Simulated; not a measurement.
# C3H9AlOS: results and run times by method

C3H9AlOS has 15 atoms, and is taken here as neutral and with spin multiplicity 1. A run at the r²SCAN-D4/def2-SVP level (137 basis functions) finished in 5.1 s, on 2 threads of an Intel Xeon at 2.5 GHz (Skylake/Cascade Lake). Every run below took under ten seconds.

Neighbour distances include: Al–S 2.48 Å, C–S 1.87 Å, Al–O 1.83 Å, Al–C 1.99 to 2.00 Å. Single points, run with an electronic-structure code. Hardware for each run: 2 threads of an Intel Xeon at 2.5 GHz (Skylake/Cascade Lake).

| Method | Basis | Energy (hartree) | HOMO–LUMO gap (eV) | Wall time | Notes |
| --- | --- | --- | --- | --- | --- |
| r²SCAN-D4 | def2-SVP (137 functions) | −835.02831 | 5.82 | 5.1 s | no search from other starts |
| HF | STO-3G (47 functions) | −823.47595 | – | 0.78 s |  |

No cost ratio is given, since the runs differ in settings.

The r²SCAN-D4/def2-SVP run was launched with `dft run input.yaml --threads 2 --pin off --max-ram 5220MiB --events-out events.jsonl --progress --plain --runs-dir runs`.

Each time is the wall time of a single run on a shared host, where other jobs can slow it. The program was a development build of December 2026, and later builds may differ in speed. Unless noted, its times include a search for a lower state from other starts. Results belong to these settings; their convergence is not shown here.
